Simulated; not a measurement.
Timings for MgSiH4S: PBE, CCSD(T) and more

MgSiH4S has 7 atoms, and is taken here as neutral and with spin multiplicity 1. A run at the CCSD(T)/def2-TZVPP level (172 basis functions) took 12 s, on 2 threads of an Intel Xeon 6975P-C (Granite Rapids). Every run below took under a minute.

Neighbour distances include: Si–S 2.35 Å, Mg–S 2.48 Å, Mg–Si 2.67 Å, S–H 1.34 Å. Single points, run with an electronic-structure code. Settings: def2-TZVPP (172 functions). Each run used 2 threads of an Intel Xeon 6975P-C (Granite Rapids).

Method     Energy (hartree)  Correlation energy (hartree)  HOMO–LUMO gap (eV)  Wall time  Notes
PBE-D4     −889.74761        –                             –                   1.1 s
r²SCAN-D4  −890.11192        –                             –                   1.9 s
B3LYP-D4   −890.26721        –                             –                   1.4 s
PBE0-D4    −889.82794        –                             5.75                1.5 s
ωB97M-V    −890.12820        –                             –                   4.0 s
CCSD(T)    −889.00956        −0.58916                      –                   12 s       11 frozen orbitals

At the same numerical settings on the same kind of machine, r²SCAN-D4 took about 1.8 times as long as PBE-D4, ωB97M-V about 3.8 times and CCSD(T) about 11 times.

The CCSD(T) run was launched with:
    dft run in.yaml --threads 2 --pin off --events-out ev --progress --plain --max-ram 4352MiB

Each time is the wall time of a single run on a shared host, where other jobs can slow it. The times of the program are those of a development build of December 2026. Unless noted, its times include a search for a lower state from other starts. The results hold for the settings shown, and need not be converged.
